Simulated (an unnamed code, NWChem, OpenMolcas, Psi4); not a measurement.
InSiH3OCl at 14 levels of theory: results, times and hardware

InSiH3OCl (SMILES [SiH3][O][In][Cl]) has 7 atoms, and is taken here as neutral and with spin multiplicity 2. A run at the CCSD(T)/def2-SVP level (91 basis functions) finished in 1.9 min in the unnamed code, on 1 thread of an Arm Neoverse V2.

Neighbour distances: In–Cl 2.35 Å, In–O 1.99 Å, Si–O 1.63 Å, Si–H 1.49 Å. Single points, run with the unnamed code. Settings: def2-SVP (91 functions); unrestricted; core potential. Hardware for each run: 1 thread of an Arm Neoverse V2.

Method   Energy (hartree)  Correlation energy (hartree)  Wall time  Notes
PBE      −1016.20585       –                             15 s
SVWN5    −1013.11546       –                             7.8 s
r²SCAN   −1016.61142       –                             33 s
HF       −1014.04968       –                             6.0 s
B3LYP    −1016.73348       –                             17 s
PBE0     −1016.27282       –                             20 s
ωB97M-V  −1016.50609       –                             2.5 min
B2PLYP   −1016.01551       –                             19 s       15 frozen orbitals
MP2      −1014.53065       −0.48097                      6.3 s      15 frozen orbitals
RPA@PBE  −1014.80741       −0.82112                      23 s       15 frozen orbitals
CCSD(T)  −1014.58261       −0.53293                      1.9 min    15 frozen orbitals

No ratio to PBE is drawn for the higher levels, because of different settings or searches for a lower state. MP2 gives 90 % of the correlation energy of CCSD(T).

The geometry is the same as above. Single points, run with Psi4 1.11. Settings: def2-SVP (91 functions); unrestricted; core potential.

Method      Energy (hartree)  Correlation energy (hartree)  Dipole (D)  Notes
PBE         −1016.20585       –                             2.11
r²SCAN      −1016.61148       –                             2.39
HF          −1014.04968       –                             3.15        also forces
ωB97M-V     −1016.50612       –                             2.50
DSD-PBEP86  −1015.39904       –                             –           15 frozen orbitals; density fitting for correlation
MP2         −1014.53065       −0.48097                      –           15 frozen orbitals
MP3         −1014.55604       −0.50636                      –           15 frozen orbitals
CCSD        −1014.56930       −0.51962                      –           15 frozen orbitals

MP2 gives 93 % of the correlation energy of CCSD.

The geometry is the same as above. Single points, computed with OpenMolcas 26.06. Settings: def2-SVP (91 functions); unrestricted; core potential. Each run used 1 thread of an Intel Xeon Platinum 8259CL (Cascade Lake).

Method  Energy (hartree)  Dipole (D)  Notes
PBE     −1016.20585       2.11        also forces
r²SCAN  −1016.61133       2.39
HF      −1014.04968       3.15        also forces
PBE0    −1016.27282       2.51        also forces

The geometry is the same as above. Single points with forces, computed with NWChem 7.3.0. Settings: def2-SVP (91 functions); unrestricted; core potential. Hardware for each run: 1 thread of an Intel Xeon at 2.3 GHz.

Method  Energy (hartree)  Correlation energy (hartree)  Dipole (D)  Notes
PBE     −1016.20585       –                             2.11
HF      −1014.04968       –                             3.15
PBE0    −1016.27282       –                             2.51
MP2     −1014.53065       −0.48097                      –           15 frozen orbitals

The CCSD(T) run was launched with:
    dft run job.yaml --threads 1 --pin off --max-ram 3480MiB --events-out events.jsonl --progress --plain --runs-dir runs

Times are wall-clock times, each measured once on a host shared with other jobs, which makes it rough. The unnamed code was a development build of December 2026, and later builds may differ in speed. Unless noted, its times include a search for a lower state from other starts. Results belong to these settings; their convergence is not shown here.
